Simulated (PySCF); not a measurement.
# DyH2: results and run times by method

DyH2 has 3 atoms, and is taken here with a charge of +1 and with spin multiplicity 1. A run at the CAM-B3LYP level (43 basis functions) needed 1.2 s in PySCF, on 2 threads of an Arm Neoverse V1, building on an earlier run. Every run below took under ten seconds.

Neighbour distances: Dy–H 1.91 Å. Single points with forces, run with PySCF 2.14.0. Settings: Dy lcecp-1-SVP with ECP55, H def2-SVP (43 functions); density fitting; 9 f electrons in the core, outside the multiplicity; started from an earlier run. Each run used 2 threads of an Arm Neoverse V1.
- CAM-B3LYP: 1.2 s; energy −37.91026 hartree, HOMO–LUMO gap 7.06 eV
- TPSSh: 1.1 s; energy −37.95352 hartree, HOMO–LUMO gap 4.06 eV

No ratio is drawn from the two times, because of a start from an earlier run.

The CAM-B3LYP run was launched with `OMP_NUM_THREADS=2 python run.py`.

Times are wall-clock times, each measured once on a shared host, where other jobs can slow it. Results belong to these settings; their convergence is not shown here.
